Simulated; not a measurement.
# Timings for ZnAl2S4: PBE, HSE06 and more

The system is a crystal of composition ZnAl2S4. A run at the HSE06 level (7 atoms, 2×4×2 k mesh) took 28 s, on 4 threads of an Intel Xeon 6975P-C (Granite Rapids). Every run below took under a minute.

Cell: 7 atoms, space group Pm, edges of 6.109, 3.659 and 6.549 Å, angles of 90°, 90.3° and 90°, 20.92 Å³ per atom. Single points with forces, stress and bands on a path, computed with an electronic-structure code. Settings: no spin polarisation. Each one ran with 4 threads of an Intel Xeon 6975P-C (Granite Rapids).

| Method | Basis | k mesh | Gap (eV) | Pressure (GPa) | Largest force (eV/Å) | Wall time | Notes |
| --- | --- | --- | --- | --- | --- | --- | --- |
| PBE | PAW, 420 eV | 4×8×4 | 1.89 | 1.8 | 0.232 | 5.1 s | also fields on a grid |
| r²SCAN | PAW, 500 eV | 4×8×4 | 2.46 | 0.0 | 0.004 | 6.8 s |  |
| HSE06 | PAW, 420 eV | 2×4×2 | 3.04 | 0.4 | 0.118 | 28 s |  |
| PBE0 | PAW, 420 eV | 2×4×2 | 3.76 | 0.3 | 0.111 | 27 s |  |

No ratio to PBE is drawn for r²SCAN, HSE06 or PBE0, since the runs differ in settings.

Starting cell: 7 atoms, space group Pm, edges of 6.161, 3.683 and 6.617 Å, angles of 90°, 90.2° and 90°, 21.45 Å³ per atom. Relaxation of cell and atoms, computed with an electronic-structure code. Settings: plane waves to 500 eV with PAW; a 4×6×4 k mesh; no spin polarisation. r²SCAN took 21 s on 4 threads of an Intel Xeon 6975P-C (Granite Rapids). Result: relaxed volume 20.92 Å³/atom, gap 2.46 eV.

The HSE06 run was launched with `dft run input.yaml --threads 4 --pin off --max-ram 5529MiB --backend cpu --events-out ev --progress --plain --runs-dir out`.

Each time is the wall time of a single run on a host shared with other jobs, which makes it rough. The program was a development build of December 2026, and later builds may differ in speed. Gaps are read on the k mesh, which can miss the band edges. The results hold for the settings shown, and need not be converged.
